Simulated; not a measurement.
# Timings for C2H7GeNSi: r²SCAN, CCSD(T) and more

C2H7GeNSi (SMILES [CH3][GeH2][SiH2]C#N) has 12 atoms, and is taken here as neutral and with spin multiplicity 1. A run at the CCSD(T)/def2-SVP level (127 basis functions) took 9.0 s, on 2 threads of an Intel Xeon 6975P-C (Granite Rapids). Every run below took under ten seconds.

Neighbour distances include: Ge–Si 2.40 Å, Ge–C 1.97 Å, Si–C 1.87 Å, C–N 1.16 Å. Single points, run with an electronic-structure code. Each run used 2 threads of an Intel Xeon 6975P-C (Granite Rapids).

| Method | Basis | Energy (hartree) | Correlation energy (hartree) | Wall time | Notes |
| --- | --- | --- | --- | --- | --- |
| MP2 | def2-TZVPP (281 functions) | −2499.52987 | −0.89990 | 6.6 s | 17 frozen orbitals |
| CCSD(T) | def2-SVP (127 functions) | −2498.93665 | −0.82847 | 9.0 s | 17 frozen orbitals |

No ratio is drawn from the two times, since the runs differ in settings.

Another geometry was used too. Neighbour distances include: Ge–Si 2.35 Å, Ge–C 1.97 Å, Si–C 1.87 Å, C–N 1.15 Å. Single point, computed with an electronic-structure code. Settings: def2-SVP (127 functions); no search from other starts. r²SCAN-D4 took 1.4 s on 2 threads of an Intel Xeon 6975P-C (Granite Rapids). Result: energy −2501.09485 hartree, HOMO–LUMO gap 6.65 eV.

The CCSD(T)/def2-SVP run was launched with `dft run input.yaml --threads 2 --pin off --max-ram 5220MiB --events-out events.jsonl --progress --plain --runs-dir runs`.

Each time is the wall time of a single run on a shared host, where other jobs can slow it. The program was a development build of December 2026, and later builds may differ in speed. Unless noted, its times include a search for a lower state from other starts. The results hold for the settings shown, and need not be converged.
